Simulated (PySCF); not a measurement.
# C5H5F3O2: results and run times by method

C5H5F3O2 (SMILES O=C(O)C=CCC(F)(F)F) has 15 atoms, and is taken here as neutral and with spin multiplicity 1. An NMR calculation at the PBE0/pcSseg-1 level (195 basis functions) took 29 s in PySCF, on 1 thread of an Intel Xeon Platinum 8488C (Sapphire Rapids).

Neighbour distances include: C–F 1.34 Å, C–O 1.21 to 1.34 Å, C–C 1.33 to 1.52 Å, O–H 0.97 Å. NMR calculations with field gradients, computed with PySCF 2.14.0 (with in-house routines). Settings: density fitting. Each one ran with 1 thread of an Intel Xeon Platinum 8488C (Sapphire Rapids).
- OLYP (cc-pVDZ, 165 functions; continuum solvent, benzene; also a triplet excitation): 22 s; mean C shielding 78.8 ppm, mean H shielding 26.40 ppm, HOMO–LUMO gap 4.01 eV
- PBE0 (pcSseg-1, 195 functions): 29 s; mean C shielding 61.8 ppm, mean H shielding 26.08 ppm, HOMO–LUMO gap 6.57 eV

No ratio is drawn from the two times, since the runs differ in settings.

Times are wall-clock times, each measured once on a host shared with other jobs, which makes it rough. Results belong to these settings; their convergence is not shown here.
